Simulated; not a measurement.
The cost of calculations on Ni8Ge8H

The system is a supercell of composition Ni8Ge8H. A run at the r²SCAN level (17 atoms, 4×4×4 k mesh) took 21 s, on 8 threads of an AMD EPYC 9R45 (Zen 5). Every run below took under a minute.

Cell: 17 atoms, edges of 6.804, 7.953 and 6.421 Å, angles of 55.3°, 73.9° and 50.9°, 12.92 Å³ per atom. Single points with forces, computed with an electronic-structure code. Settings: a 4×4×4 k mesh; no spin polarisation. Hardware for each run: 8 threads of an AMD EPYC 9R45 (Zen 5).

Method  Basis                         Gap (eV)  Largest force (eV/Å)  Wall time
LDA     PAW (an earlier set), 420 eV  none      0.166                 7.8 s
PBEsol  PAW (an earlier set), 420 eV  none      0.084                 7.5 s
r²SCAN  PAW (an earlier set), 500 eV  none      0.139                 21 s

No ratio to LDA is drawn for r²SCAN, since the runs differ in settings.

The r²SCAN run was launched with:
    dft run input.yaml --threads 8 --pin off --max-ram 18841MiB --backend cpu --events-out ev --progress --plain --runs-dir out

Each time is the wall time of a single run on a shared host, where other jobs can slow it. The program was a development build of December 2026, and later builds may differ in speed. The results hold for the settings shown, and need not be converged.
